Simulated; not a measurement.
# What PBE and HSE06 cost for ScSi11HO24

The system is a supercell of composition ScSi11HO24. A run at the HSE06 level (37 atoms, 1×1×1 shifted k mesh) finished in 41 s, on 8 threads of an Intel Xeon at 2.5 GHz (Skylake/Cascade Lake), building on an earlier run.

Cell: 37 atoms, edges of 7.454, 7.454 and 10.042 Å, angles of 70.3°, 70.3° and 71.4°, 13.00 Å³ per atom. Single points with forces, run with an electronic-structure code. Settings: a 1×1×1 shifted k mesh; no spin polarisation. Each run used 8 threads of an Intel Xeon at 2.5 GHz (Skylake/Cascade Lake).

| Method | Basis | Gap (eV) | Largest force (eV/Å) | Wall time | Notes |
| --- | --- | --- | --- | --- | --- |
| LDA | PAW (an earlier set), 420 eV | 5.25 | 0.574 | 5.8 s |  |
| PBE | PAW (an earlier set), 550 eV | 5.45 | 0.017 | 7.7 s |  |
| r²SCAN | PAW (an earlier set), 500 eV | 6.00 | 0.440 | 10 s |  |
| HSE06 | PAW (an earlier set), 420 eV | 7.25 | 0.533 | 41 s | started from an earlier run; also populations and analysis of states |

No ratio to PBE is drawn for r²SCAN or HSE06, since the runs differ in settings. The gap is 2.00 eV wider with HSE06 than with LDA.

The HSE06 run was launched with `dft run input.yaml --threads 8 --pin off --max-ram 19783MiB --backend cpu --events-out ev --progress --plain --runs-dir out`.

Times are wall-clock times, each measured once on a shared host, where other jobs can slow it. The program was a development build of December 2026, and later builds may differ in speed. Gaps lie between the cell's highest filled and lowest empty level on the k mesh. The 1×1×1 mesh is coarse, and a denser one would cost more. Results belong to these settings; their convergence is not shown here.
